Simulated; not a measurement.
# How long does r²SCAN take for Al2H2SeO?

Al2H2SeO has 6 atoms, and is taken here as neutral and with spin multiplicity 3, which need not be its ground state. A run at the r²SCAN-D4/def2-SVP level (92 basis functions) needed 3.6 s, on 2 threads of an Arm Neoverse V2.

Neighbour distances: Al–Se 2.38 Å, Al–O 1.64 to 1.73 Å, Al–H 1.55 to 1.59 Å. Single points, computed with an electronic-structure code. Settings: unrestricted. Hardware for each run: 2 threads of an Arm Neoverse V2.
- r²SCAN-D4 (def2-SVP, 92 functions; no search from other starts): 3.6 s; energy −2962.27435 hartree
- HF (STO-3G, 43 functions): 3.6 s; energy −2926.60306 hartree

No cost ratio is given, since the runs differ in settings.

The r²SCAN-D4/def2-SVP run was launched with `dft run input.yaml --threads 2 --pin off --max-ram 4350MiB --events-out events.jsonl --progress --plain --runs-dir runs`.

Each time is the wall time of a single run on a shared host, where other jobs can slow it. The program was a development build of December 2026, and later builds may differ in speed. Unless noted, its times include a search for a lower state from other starts. Results belong to these settings; their convergence is not shown here.
